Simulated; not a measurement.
# How long does HSE06 take for Sr33O31?

The system is a supercell of composition Sr33O31 with a charge of −1 per cell. A run at the HSE06 level (64 atoms, 1×1×1 shifted k mesh) took 76 s, on one NVIDIA GB300 GPU and 8 threads of an Arm Neoverse V2. Every run below took under five minutes.

Cell: 64 atoms, edges of 10.245 Å, angles of 90°, 16.80 Å³ per atom. Single point with forces, populations and analysis of states, run with an electronic-structure code. Settings: plane waves to 420 eV with PAW; a 1×1×1 shifted k mesh; spin-polarised; symmetry off. HSE06 took 76 s on one NVIDIA GB300 GPU and 8 threads of an Arm Neoverse V2. Result: gap 0.82 eV, largest force 0.256 eV/Å, net moment 1.00 μB.

Starting cell: 64 atoms, edges of 10.245 Å, angles of 90°, 16.80 Å³ per atom. Its atoms' positions may differ from those above. Relaxation of the atoms, run with an electronic-structure code. Further output: populations. Settings: plane waves to 420 eV with PAW; a 1×1×1 shifted k mesh; spin-polarised; symmetry off. PBEsol took 13 s on one NVIDIA GB300 GPU and 8 threads of an Arm Neoverse V2. Result: gap 0.22 eV, net moment 1.00 μB.

The HSE06 run was launched with `dft run in.yaml --threads 8 --pin off --max-ram 118750MiB --runs-dir r --events-out ev --progress --plain --backend cuda --devices 0,`.

Each time is the wall time of a single run on a host shared with other jobs, which makes it rough. Other jobs may have used the GPU too. The program was a development build of December 2026, and later builds may differ in speed. With spin, its times can include a search for a lower state. Gaps lie between the cell's highest filled and lowest empty level on the k mesh. The results hold for the settings shown, and need not be converged.
